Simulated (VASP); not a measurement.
# The cost of calculations on CaPd3C

The system is a crystal of composition CaPd3C. A run at the r²SCAN level (5 atoms, 3×3×3 shifted k mesh) took 40 s in VASP, with 1 MPI rank on an Intel Xeon Platinum 8488C (Sapphire Rapids). Every run below took under a minute.

Cell: 5 atoms, space group Pm-3m, edges of 4.282 Å, angles of 90°, 15.70 Å³ per atom. Single points, computed with VASP 6.6.1. Settings: no spin polarisation.

| Method | Basis | k mesh | Gap (eV) | Pressure (GPa) | Wall time | Hardware | Notes |
| --- | --- | --- | --- | --- | --- | --- | --- |
| PBE | PAW (C, Ca_sv, Pd), 600 eV | 3×3×3 shifted | none | −0.8 | 13 s | 1 MPI rank, Intel Xeon Platinum 8488C (Sapphire Rapids) | also fields on a grid |
| PBEsol | PAW (C, Ca_sv, Pd), 600 eV | 3×3×3 shifted | none | −6.9 | 13 s | 1 MPI rank, Intel Xeon Platinum 8488C (Sapphire Rapids) | also fields on a grid |
| r²SCAN | PAW (C, Ca_sv, Pd), 660 eV | 3×3×3 shifted | none | −2.4 | 40 s | 1 MPI rank, Intel Xeon Platinum 8488C (Sapphire Rapids) |  |
| r²SCAN | PAW (C, Ca_sv, Pd), 520 eV | 5×5×5 | none | −3.1 | 44 s | 1 MPI rank, AMD EPYC 9R45 (Zen 5) |  |

No ratio to PBE is drawn for r²SCAN (3×3×3 shifted mesh) or r²SCAN (5×5×5 mesh), since the runs differ in hardware or settings. The time of r²SCAN (3×3×3 shifted mesh) includes a first step with PBE, which took 12 s.

Each step of the r²SCAN (3×3×3 shifted mesh) run was launched with `mpirun -np 1 vasp_std > vasp.out`.

Times are wall-clock times, each measured once on a host shared with other jobs, which makes it rough. The 3×3×3 mesh is coarse, and a denser one would cost more. The results hold for the settings shown, and need not be converged.
